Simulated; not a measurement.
# How long does r²SCAN take for C2H3BrFSi?

C2H3BrFSi (SMILES C[C]=[Si](F)Br) has 8 atoms, and is taken here as neutral and with spin multiplicity 2. A run at the r²SCAN-D4/def2-SVP level (107 basis functions) took 7.5 s, on 2 threads of an Arm Neoverse V2. Every run below took under ten seconds.

Neighbour distances include: Si–Br 2.24 Å, Si–F 1.60 Å, Si–C 1.77 Å, C–C 1.48 Å. Single points, computed with an electronic-structure code. Settings: unrestricted. Each one ran with 2 threads of an Arm Neoverse V2.

| Method | Basis | Energy (hartree) | Wall time | Notes |
| --- | --- | --- | --- | --- |
| r²SCAN-D4 | def2-SVP (107 functions) | −3040.80185 | 7.5 s | no search from other starts |
| HF | STO-3G (45 functions) | −3004.77661 | 1.9 s |  |

No ratio is drawn from the two times, since the runs differ in settings. ⟨S²⟩ of the unrestricted determinant reaches 1.46, against 0.75 for a pure spin state.

The r²SCAN-D4/def2-SVP run was launched with `dft run input.yaml --threads 2 --pin off --max-ram 4350MiB --events-out events.jsonl --progress --plain --runs-dir runs`.

Each time is the wall time of a single run on a shared host, where other jobs can slow it. The program was a development build of December 2026, and later builds may differ in speed. Unless noted, its times include a search for a lower state from other starts. Results belong to these settings; their convergence is not shown here.
